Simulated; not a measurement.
C5H5Cl2F at 3 levels of theory: results, times and hardware

C5H5Cl2F (SMILES FC(Cl)=CCC=CCl) has 13 atoms, and is taken here as neutral and with spin multiplicity 1. A run at the CCSD(T)/def2-SVP level (145 basis functions) took 33 s, on 4 threads of an Arm Neoverse V1.

Neighbour distances: C–Cl 1.73 to 1.74 Å, C–F 1.33 Å, C–C 1.34 to 1.50 Å, C–H 1.09 to 1.10 Å. Single points, run with an electronic-structure code. Hardware for each run: 4 threads of an Arm Neoverse V1.

Method   Basis                       Energy (hartree)  Correlation energy (hartree)  Wall time  Notes
MP2      def2-TZVPP (340 functions)  −1212.20000       −1.42938                      12 s       16 frozen orbitals
CCSD(T)  def2-SVP (145 functions)    −1211.33220       −1.21888                      33 s       16 frozen orbitals

No ratio is drawn from the two times, since the runs differ in settings.

Another geometry was used too. Neighbour distances: C–Cl 1.72 Å, C–F 1.34 Å, C–C 1.32 to 1.50 Å, C–H 1.08 to 1.09 Å. Single point, run with an electronic-structure code. Settings: def2-SVP (145 functions); no search from other starts. r²SCAN-D4 took 2.2 s on 4 threads of an Arm Neoverse V1. Result: energy −1213.00823 hartree.

The CCSD(T)/def2-SVP run was launched with:
    dft run input.yaml --threads 4 --pin off --max-ram 7830MiB --events-out events.jsonl --progress --plain --runs-dir runs

Times are wall-clock times, each measured once on a host shared with other jobs, which makes it rough. The program was a development build of December 2026, and later builds may differ in speed. Unless noted, its times include a search for a lower state from other starts. The results hold for the settings shown, and need not be converged.
